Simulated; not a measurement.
# CH9BOSi2 at 2 levels of theory: results, times and hardware

CH9BOSi2 has 14 atoms, and is taken here with a charge of +1 and with spin multiplicity 2. A run at the r²SCAN+rVV10/ANO-RCC-VTZP level (284 basis functions) took 20 s, on 4 threads of an Intel Xeon 6975P-C (Granite Rapids). Every run below took under a minute.

Neighbour distances include: Si–Si 2.38 Å, Si–C 2.05 Å, B–Si 1.93 Å, B–O 1.35 Å. The geometry need not be a minimum. Single point, run with an electronic-structure code. Settings: def2-TZVPD (281 functions); unrestricted. PBE-D3(BJ) took 7.0 s on 4 threads of an Intel Xeon 6975P-C (Granite Rapids). Result: energy −721.82017 hartree.

Another geometry was used too. Neighbour distances include: Si–Si 2.43 Å, Si–C 1.83 Å, B–Si 2.03 Å, B–O 1.36 Å. The geometry need not be a minimum. Single point with forces, computed with an electronic-structure code. Settings: ANO-RCC-VTZP (284 functions); unrestricted. r²SCAN+rVV10 took 20 s on 4 threads of an Intel Xeon 6975P-C (Granite Rapids). Result: energy −723.42945 hartree.

The r²SCAN+rVV10/ANO-RCC-VTZP run was launched with `dft run in.yaml --threads 4 --pin off --events-out ev --progress --plain --max-ram 10444MiB`.

Each time is the wall time of a single run on a shared host, where other jobs can slow it. The program was a development build of December 2026, and later builds may differ in speed. Unless noted, its times include a search for a lower state from other starts. Results belong to these settings; their convergence is not shown here.
